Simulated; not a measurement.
# C6H3FSe at 3 levels of theory: results, times and hardware

C6H3FSe (SMILES C#Cc1ccc(F)[se]1) has 11 atoms, and is taken here as neutral and with spin multiplicity 1. A run at the CCSD(T)/def2-SVP level (145 basis functions) took 98 s, on 2 threads of an Arm Neoverse V1.

Neighbour distances: C–Se 1.87 to 1.90 Å, C–F 1.32 Å, C–C 1.22 to 1.42 Å, C–H 1.07 to 1.09 Å. Single points, run with an electronic-structure code. Each one ran with 2 threads of an Arm Neoverse V1.
- MP2 (def2-TZVPP, 307 functions; 16 frozen orbitals): 23 s; energy −2729.69620 hartree, correlation energy −1.44505 hartree
- CCSD(T) (def2-SVP, 145 functions; 16 frozen orbitals): 98 s; energy −2728.82977 hartree, correlation energy −1.25789 hartree

No ratio is drawn from the two times, since the runs differ in settings.

Another geometry was used too. Neighbour distances: C–Se 1.87 to 1.89 Å, C–F 1.34 Å, C–C 1.20 to 1.41 Å, C–H 1.05 to 1.08 Å. Single point, run with an electronic-structure code. Settings: def2-SVP (145 functions); no search from other starts. r²SCAN-D4 took 5.1 s on 2 threads of an Arm Neoverse V1. Result: energy −2731.01900 hartree, HOMO–LUMO gap 3.68 eV.

The CCSD(T)/def2-SVP run was launched with `dft run input.yaml --threads 2 --pin off --max-ram 5220MiB --events-out events.jsonl --progress --plain --runs-dir runs`.

Times are wall-clock times, each measured once on a host shared with other jobs, which makes it rough. The program was a development build of December 2026, and later builds may differ in speed. Unless noted, its times include a search for a lower state from other starts. The results hold for the settings shown, and need not be converged.
